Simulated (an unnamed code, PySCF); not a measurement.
# Timings for C5H4ClNO: revPBE, PBE0 and more

C5H4ClNO (SMILES [O-][n+]1ccccc1Cl) has 12 atoms, and is taken here as neutral and with spin multiplicity 1. An NMR calculation at the PBE0/pcSseg-1 level (163 basis functions) needed 28 s in PySCF, on 1 thread of an Intel Xeon Platinum 8488C (Sapphire Rapids).

Neighbour distances include: C–Cl 1.71 Å, N–O 1.25 Å, C–N 1.36 to 1.37 Å, C–C 1.37 to 1.39 Å. NMR calculations, computed with PySCF 2.14.0 (with in-house routines). Settings: density fitting. Hardware for each run: 1 thread of an Intel Xeon Platinum 8488C (Sapphire Rapids).
- revPBE (6-31G, 84 functions): 17 s; mean C shielding 73.2 ppm, mean H shielding 25.85 ppm, HOMO–LUMO gap 3.41 eV
- CAM-B3LYP (6-311+G(2d,p), 248 functions): 71 s; mean C shielding 47.7 ppm, mean H shielding 24.38 ppm, HOMO–LUMO gap 7.36 eV
- PBE0 (pcSseg-1, 163 functions; also field gradients): 28 s; mean C shielding 49.6 ppm, mean H shielding 24.14 ppm, HOMO–LUMO gap 5.19 eV

No ratio to revPBE/6-31G is drawn for CAM-B3LYP/6-311+G(2d,p) or PBE0/pcSseg-1, since the runs differ in settings.

Neighbour distances include: C–Cl 1.71 Å, N–O 1.25 Å, C–N 1.36 to 1.37 Å, C–C 1.37 to 1.39 Å. Single point, computed with the unnamed code. Settings: def2-SVP (136 functions); no search from other starts. r²SCAN-D4 result: energy −782.45921 hartree.

The r²SCAN-D4/def2-SVP run was launched with `dft run input.yaml --threads 4 --pin off --max-ram 7830MiB --events-out events.jsonl --progress --plain --runs-dir runs`.

Times are wall-clock times, each measured once on a shared host, where other jobs can slow it. Results belong to these settings; their convergence is not shown here.
